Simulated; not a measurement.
# The cost of calculations on C14H10

C14H10 has 24 atoms, and is taken here with a charge of +2 and with spin multiplicity 1. A run at the B3LYP/def2-TZVP level (494 basis functions) needed 22 s, on 4 threads of an Arm Neoverse V1. Every run below took under a minute.

Neighbour distances: C–C 1.39 to 1.44 Å, C–H 1.09 to 1.10 Å. Single points, computed with an electronic-structure code. Settings: def2-TZVP (494 functions). Hardware for each run: 4 threads of an Arm Neoverse V1.

| Method | Energy (hartree) | Wall time |
| --- | --- | --- |
| LDA | −534.06528 | 11 s |
| PBE | −538.33190 | 14 s |
| r²SCAN | −538.71534 | 29 s |
| HF | −535.53862 | 17 s |
| B3LYP | −539.03089 | 22 s |
| PBE0 | −538.37113 | 28 s |
| ωB97X-V | −538.85348 | 55 s |

At the same numerical settings on the same kind of machine, r²SCAN took about 2.0 times as long as PBE, and PBE0 about 1.9 times.

The B3LYP run was launched with `dft run input.yaml --threads 4 --pin off --max-ram 10240MiB --backend cpu --events-out ev --progress --plain --runs-dir out`.

Times are wall-clock times, each measured once on a host shared with other jobs, which makes it rough. The program was a development build of December 2026, and later builds may differ in speed. Unless noted, its times include a search for a lower state from other starts. The results hold for the settings shown, and need not be converged.
